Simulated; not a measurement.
What PBE and r²SCAN cost for Cu3Ga3P2

The system is a crystal of composition Cu3Ga3P2. A run at the r²SCAN level (8 atoms, 12×12×4 k mesh) took 2.3 min, on 1 thread of an Arm Neoverse V2. Every run below took under five minutes.

Cell: 8 atoms, space group P3m1, edges of 3.902, 3.902 and 10.977 Å, angles of 90°, 90° and 120°, 18.10 Å³ per atom. Single points with forces and stress, computed with an electronic-structure code. Settings: no spin polarisation. Each one ran with 1 thread of an Arm Neoverse V2.

Method  Basis        k mesh   Gap (eV)  Pressure (GPa)  Largest force (eV/Å)  Wall time
PBE     PAW, 420 eV  6×6×2    none      0.0             0.116                 13 s
r²SCAN  PAW, 500 eV  12×12×4  none      −2.6            0.315                 2.3 min

No cost ratio is given, since the runs differ in settings.

The r²SCAN run was launched with:
    dft run input.yaml --threads 1 --pin off --max-ram 2560MiB --backend cpu --events-out ev --progress --plain --runs-dir out

Each time is the wall time of a single run on a host shared with other jobs, which makes it rough. The program was a development build of December 2026, and later builds may differ in speed. Results belong to these settings; their convergence is not shown here.
